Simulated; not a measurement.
# C4H20HfSi4: results and run times by method

C4H20HfSi4 has 29 atoms, and is taken here as neutral and with spin multiplicity 3, which need not be its ground state. A run at the PBE0-D4/def2-TZVP level (432 basis functions) finished in 2.1 min, on 4 threads of an Arm Neoverse V1. Every run below took under five minutes.

Neighbour distances include: Hf–Si 3.51 to 3.52 Å, Hf–C 2.21 Å, Si–C 1.87 Å, Si–H 1.50 Å. Single points, run with an electronic-structure code. Settings: def2-TZVP (432 functions); unrestricted; no search from other starts; core potential. Each one ran with 4 threads of an Arm Neoverse V1.

| Method | Energy (hartree) | Wall time | Notes |
| --- | --- | --- | --- |
| PBE-D4 | −1369.58337 | 71 s | started from an earlier run |
| r²SCAN-D4 | −1370.20907 | 2.6 min | started from an earlier run |
| PBE0-D4 | −1369.69146 | 2.1 min |  |

No ratio to PBE-D4 is drawn for r²SCAN-D4 or PBE0-D4, because of different settings or a start from an earlier run.

The PBE0-D4 run was launched with `dft run in.yaml --threads 4 --pin off --events-out ev --progress --plain --max-ram 6963MiB`.

Each time is the wall time of a single run on a host shared with other jobs, which makes it rough. The program was a development build of December 2026, and later builds may differ in speed. The results hold for the settings shown, and need not be converged.
